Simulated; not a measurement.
What r²SCAN and CCSD(T) cost for C5H4BNS

C5H4BNS (SMILES N#CC1=CC=CB1S) has 12 atoms, and is taken here as neutral and with spin multiplicity 1. A run at the CCSD(T)/def2-SVP level (136 basis functions) took 86 s, on 2 threads of an AMD EPYC (Zen 3).

Neighbour distances include: B–S 1.77 Å, C–N 1.17 Å, C–C 1.36 to 1.49 Å, B–C 1.57 to 1.59 Å. Single points, computed with an electronic-structure code. Each one ran with 2 threads of an AMD EPYC (Zen 3).

Method   Basis                       Energy (hartree)  Correlation energy (hartree)  Wall time  Notes
MP2      def2-TZVPP (315 functions)  −669.65076        −1.22063                      44 s       12 frozen orbitals
CCSD(T)  def2-SVP (136 functions)    −669.08743        −1.09389                      86 s       12 frozen orbitals

No cost ratio is given, since the runs differ in settings.

Another geometry was used too. Neighbour distances include: B–S 1.75 Å, C–N 1.15 Å, C–C 1.34 to 1.47 Å, B–C 1.57 to 1.59 Å. Single point, run with an electronic-structure code. Settings: def2-SVP (136 functions); no search from other starts. r²SCAN-D4 took 5.4 s on 2 threads of an AMD EPYC (Zen 3). Result: energy −670.19985 hartree, HOMO–LUMO gap 2.11 eV.

The CCSD(T)/def2-SVP run was launched with:
    dft run input.yaml --threads 2 --pin off --max-ram 5220MiB --events-out events.jsonl --progress --plain --runs-dir runs

Times are wall-clock times, each measured once on a host shared with other jobs, which makes it rough. The program was a development build of December 2026, and later builds may differ in speed. Unless noted, its times include a search for a lower state from other starts. The results hold for the settings shown, and need not be converged.
